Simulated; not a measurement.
# How long does HSE06 take for Ga36N37?

The system is a supercell of composition Ga36N37. A run at the HSE06 level (73 atoms, 1×1×1 shifted k mesh) finished in 56 s, on one NVIDIA H100 GPU and 4 threads of an AMD EPYC 7R13 (Zen 3).

Cell: 73 atoms, edges of 9.656, 9.656 and 10.487 Å, angles of 90°, 90° and 120°, 11.60 Å³ per atom. Single points with forces, computed with an electronic-structure code. Settings: a 1×1×1 shifted k mesh; spin-polarised; total moment held. Each run used one NVIDIA H100 GPU and 4 threads of an AMD EPYC 7R13 (Zen 3).
- r²SCAN (plane waves to 500 eV with PAW (an earlier set)): 6.3 s; gap 1.15 eV, largest force 0.079 eV/Å, net moment 1.00 μB
- HSE06 (plane waves to 420 eV with PAW (an earlier set)): 56 s; gap 2.08 eV, largest force 0.318 eV/Å, net moment 1.00 μB

No cost ratio is given, since the runs differ in settings. At one k point in this cell, the results of HSE06 may be off.

Times are wall-clock times, each measured once on a host shared with other jobs, which makes it rough. Other jobs may have used the GPU too. The program was a development build of December 2026, and later builds may differ in speed. With spin, its times can include a search for a lower state. Gaps lie between the cell's highest filled and lowest empty level on the k mesh. The 1×1×1 mesh is coarse, and a denser one would cost more. Results belong to these settings; their convergence is not shown here.
